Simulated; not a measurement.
# CH6InN: results and run times by method

CH6InN (SMILES N[CH2][InH2]) has 9 atoms, and is taken here as neutral and with spin multiplicity 1. A run at the CCSD(T)/def2-QZVPP level (376 basis functions) finished in 17 s, on one NVIDIA H100 GPU and 2 threads of an AMD EPYC 7R13 (Zen 3). Every run below took under a minute.

Neighbour distances include: In–C 2.17 Å, C–N 1.46 Å, In–H 1.73 Å, N–H 1.01 Å. Single points, run with an electronic-structure code. Settings: core potential.

| Method | Basis | Energy (hartree) | Correlation energy (hartree) | HOMO–LUMO gap (eV) | Dipole (D) | Wall time | Hardware | Notes |
| --- | --- | --- | --- | --- | --- | --- | --- | --- |
| LDA | def2-TZVPP (196 functions) | −285.41577 | – | 2.74 | – | 1.1 s | 2 threads, AMD EPYC 7R13 (Zen 3) |  |
| BLYP-D4 | def2-TZVPP (196 functions) | −286.50921 | – | 2.82 | – | 2.2 s | 2 threads, AMD EPYC 7R13 (Zen 3) |  |
| B97M-V | def2-TZVPP (196 functions) | −286.58529 | – | 3.32 | – | 7.0 s | 2 threads, AMD EPYC 7R13 (Zen 3) |  |
| r²SCAN-D4 | def2-TZVPP (196 functions) | −286.60266 | – | 3.47 | 1.54 | 3.8 s | 2 threads, AMD EPYC 7R13 (Zen 3) | also forces |
| CAM-B3LYP-D4 | def2-TZVPP (196 functions) | −286.52474 | – | 7.16 | – | 2.8 s | 2 threads, AMD EPYC 7R13 (Zen 3) |  |
| HSE06-D4 | def2-TZVPP (196 functions) | −286.47094 | – | 4.24 | – | 2.7 s | 2 threads, AMD EPYC 7R13 (Zen 3) |  |
| PBE0-D4 | def2-TZVPP (196 functions) | −286.47848 | – | 5.00 | – | 2.3 s | 2 threads, AMD EPYC 7R13 (Zen 3) |  |
| B2PLYP | def2-TZVPP (196 functions) | −286.28850 | – | – | – | 4.5 s | 2 threads, AMD EPYC 7R13 (Zen 3) | 6 frozen orbitals |
| RPA@PBE | def2-TZVPP (196 functions) | −286.05742 | −1.09371 | – | – | 4.8 s | 2 threads, AMD EPYC 7R13 (Zen 3) | 6 frozen orbitals |
| CCSD(T) | def2-TZVPP (196 functions) | −285.74636 | −0.74106 | – | – | 9.0 s | 1 × NVIDIA H100 + 2 threads, AMD EPYC 7R13 (Zen 3) | 6 frozen orbitals |
| CCSD(T) | def2-QZVPP (376 functions) | −285.94407 | −0.93241 | – | – | 17 s | 1 × NVIDIA H100 + 2 threads, AMD EPYC 7R13 (Zen 3) | 6 frozen orbitals |

On like hardware and at like settings, PBE0-D4/def2-TZVPP took about 2.1 times as long as LDA/def2-TZVPP, B2PLYP/def2-TZVPP about 4.1 times and RPA@PBE/def2-TZVPP about 4.4 times. No ratio to LDA/def2-TZVPP is drawn for r²SCAN-D4/def2-TZVPP, CCSD(T)/def2-TZVPP or CCSD(T)/def2-QZVPP, since the runs differ in hardware or settings.

The CCSD(T)/def2-QZVPP run was launched with `dft run in.yaml --threads 2 --pin off --events-out ev --progress --plain --max-ram 32768MiB --backend cuda --devices 0, --max-vram 18GiB`.

Each time is the wall time of a single run on a host shared with other jobs, which makes it rough. Other jobs may have used the GPU too. The program was a development build of December 2026, and later builds may differ in speed. Unless noted, its times include a search for a lower state from other starts. Results belong to these settings; their convergence is not shown here.
